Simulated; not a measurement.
# The cost of calculations on C8H19AlS

C8H19AlS has 29 atoms, and is taken here as neutral and with spin multiplicity 1. A run at the CCSD(T)/def2-TZVP level (418 basis functions) finished in 28 s, on one NVIDIA H100 GPU and 4 threads of an AMD EPYC 7R13 (Zen 3). Every run below took under a minute.

Neighbour distances include: Al–S 2.21 Å, Al–C 1.97 Å, C–C 1.52 to 1.54 Å, S–H 1.35 Å. Single points, computed with an electronic-structure code. Each one ran with one NVIDIA H100 GPU and 4 threads of an AMD EPYC 7R13 (Zen 3).

| Method | Basis | Energy (hartree) | Dipole (D) | Wall time | Notes |
| --- | --- | --- | --- | --- | --- |
| LDA | def2-TZVPP | −951.67803 | 1.93 | 4.1 s | also forces |
| PBE-D4 | def2-TZVPP | −956.37411 | 1.88 | 4.6 s | also forces |
| B97M-V | def2-TZVPP | −956.97367 | 1.87 | 5.9 s | also forces |
| r²SCAN-D4 | def2-TZVPP | −956.86983 | 1.93 | 6.1 s | also forces |
| B3LYP-D4 | def2-TZVPP | −957.21432 | 1.91 | 4.2 s | also forces |
| PBE0-D4 | def2-TZVPP | −956.49184 | 1.96 | 3.7 s | also forces |
| ωB97M-V | def2-TZVPP | −956.89129 | 1.95 | 6.3 s | also forces |
| B2PLYP | def2-TZVPP | −956.55756 | – | 4.8 s |  |
| MP2 | def2-TZVPP | −955.32207 | – | 3.1 s |  |
| CCSD(T) | def2-TZVP (418 functions) | −955.45019 | – | 28 s |  |

No ratio to PBE-D4/def2-TZVPP is drawn for the higher levels, because of different settings or a GPU on a shared host.

Each time is the wall time of a single run on a shared host, where other jobs can slow it. Other jobs may have used the GPU too. The times of the program are those of a development build of December 2026. Unless noted, its times include a search for a lower state from other starts. Results belong to these settings; their convergence is not shown here.
